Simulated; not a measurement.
# Timings for C3H6GeS: r²SCAN, CCSD(T) and more

C3H6GeS (SMILES SC#C[CH2][GeH3]) has 11 atoms, and is taken here as neutral and with spin multiplicity 1. A run at the CCSD(T)/def2-SVP level (122 basis functions) needed 17 s, on 2 threads of an Intel Xeon Platinum 8259CL (Cascade Lake). Every run below took under a minute.

Neighbour distances include: Ge–C 1.98 Å, C–S 1.69 Å, C–C 1.22 to 1.44 Å, Ge–H 1.53 to 1.54 Å. Single points, run with an electronic-structure code. Hardware for each run: 2 threads of an Intel Xeon Platinum 8259CL (Cascade Lake).

| Method | Basis | Energy (hartree) | Correlation energy (hartree) | Wall time | Notes |
| --- | --- | --- | --- | --- | --- |
| MP2 | def2-TZVPP (267 functions) | −2590.88903 | −0.91370 | 11 s | 17 frozen orbitals |
| CCSD(T) | def2-SVP (122 functions) | −2590.27395 | −0.83116 | 17 s | 17 frozen orbitals |

No ratio is drawn from the two times, since the runs differ in settings.

Another geometry was used too. Neighbour distances include: Ge–C 1.98 Å, C–S 1.70 Å, C–C 1.20 to 1.44 Å, Ge–H 1.49 to 1.50 Å. Single point, run with an electronic-structure code. Settings: def2-SVP (122 functions); no search from other starts. r²SCAN-D4 took 2.2 s on 2 threads of an Intel Xeon Platinum 8259CL (Cascade Lake). Result: energy −2592.46429 hartree, HOMO–LUMO gap 5.07 eV.

The CCSD(T)/def2-SVP run was launched with `dft run input.yaml --threads 2 --pin off --max-ram 5220MiB --events-out events.jsonl --progress --plain --runs-dir runs`.

Each time is the wall time of a single run on a host shared with other jobs, which makes it rough. The program was a development build of December 2026, and later builds may differ in speed. Unless noted, its times include a search for a lower state from other starts. The results hold for the settings shown, and need not be converged.
